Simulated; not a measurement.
What HF and B3LYP cost for HfNH3BrF3

HfNH3BrF3 has 9 atoms, and is taken here as neutral and with spin multiplicity 1. A geometry optimisation at the B3LYP-D4/def2-SVP level (135 basis functions) took 1.9 min, on 4 threads of an Arm Neoverse V1. Every run below took under five minutes.

Neighbour distances at the start: Hf–F 1.91 Å, Hf–N 2.15 Å, Br–H 1.51 Å, N–H 1.02 Å. No bond of normal length joins HfNH2F3 and HBr, which come within 2.25 Å. Geometry optimisation, run with an electronic-structure code. Settings: def2-SVP (135 functions); core potential. B3LYP-D4 took 1.9 min on 4 threads of an Arm Neoverse V1. Result: energy −2978.10490 hartree, dipole 5.82 D.

Neighbour distances at the start: Hf–F 1.91 Å, Hf–N 2.16 Å, Br–H 1.49 Å, N–H 1.01 Å. No bond of normal length joins HfNH2F3 and HBr, which come within 2.26 Å. Geometry optimisation, run with an electronic-structure code. Settings: def2-SVP (135 functions); core potential. HF took 31 s on 2 threads of an Intel Xeon 6975P-C (Granite Rapids). Result: energy −2974.10554 hartree, dipole 2.77 D.

The B3LYP-D4 run was launched with:
    dft run input.yaml --threads 4 --pin off --max-ram 5120MiB --backend cpu --events-out ev --progress --plain --runs-dir out

Times are wall-clock times, each measured once on a host shared with other jobs, which makes it rough. The program was a development build of December 2026, and later builds may differ in speed. Unless noted, its times include a search for a lower state from other starts. Results belong to these settings; their convergence is not shown here.
